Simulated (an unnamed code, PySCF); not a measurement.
# C2H4F3NSi: results and run times by method

C2H4F3NSi (SMILES FC(F)(F)C=N[SiH3]) has 11 atoms, and is taken here as neutral and with spin multiplicity 1. A run at the CCSD(T)/def2-SVP level (122 basis functions) took 24 s in the unnamed code, on 2 threads of an Intel Xeon at 2.7 GHz.

Neighbour distances include: Si–N 1.77 Å, C–F 1.33 to 1.35 Å, C–N 1.26 Å, C–C 1.52 Å. Single points, computed with the unnamed code. Hardware for each run: 2 threads of an Intel Xeon at 2.7 GHz.
- MP2 (def2-TZVPP, 284 functions; 11 frozen orbitals): 13 s; energy −721.33618 hartree, correlation energy −1.37396 hartree
- CCSD(T) (def2-SVP, 122 functions; 11 frozen orbitals): 24 s; energy −720.46516 hartree, correlation energy −1.13627 hartree

No ratio is drawn from the two times, since the runs differ in settings.

Another geometry was used too. Neighbour distances include: Si–N 1.73 Å, C–F 1.33 to 1.35 Å, C–N 1.24 Å, C–C 1.52 Å. TDDFT calculation with polarisability and fields on a grid, run with PySCF 2.14.0 (with in-house routines). Settings: def2-SVPD (185 functions); density fitting; PBE0 (6 singlets and 2 triplets). Result: lowest singlet excitation 4.05 eV, HOMO–LUMO gap 6.14 eV.

Another geometry was used too. Neighbour distances include: Si–N 1.74 Å, C–F 1.33 to 1.34 Å, C–N 1.24 Å, C–C 1.52 Å. Single point, computed with the unnamed code. Settings: def2-SVP (122 functions); no search from other starts. r²SCAN-D4 took 2.3 s on 2 threads of an Intel Xeon at 2.7 GHz. Result: energy −721.72888 hartree.

The CCSD(T)/def2-SVP run was launched with `dft run input.yaml --threads 2 --pin off --max-ram 4350MiB --events-out events.jsonl --progress --plain --runs-dir runs`.

Each time is the wall time of a single run on a host shared with other jobs, which makes it rough. The unnamed code was a development build of December 2026, and later builds may differ in speed. Unless noted, its times include a search for a lower state from other starts. Results belong to these settings; their convergence is not shown here.
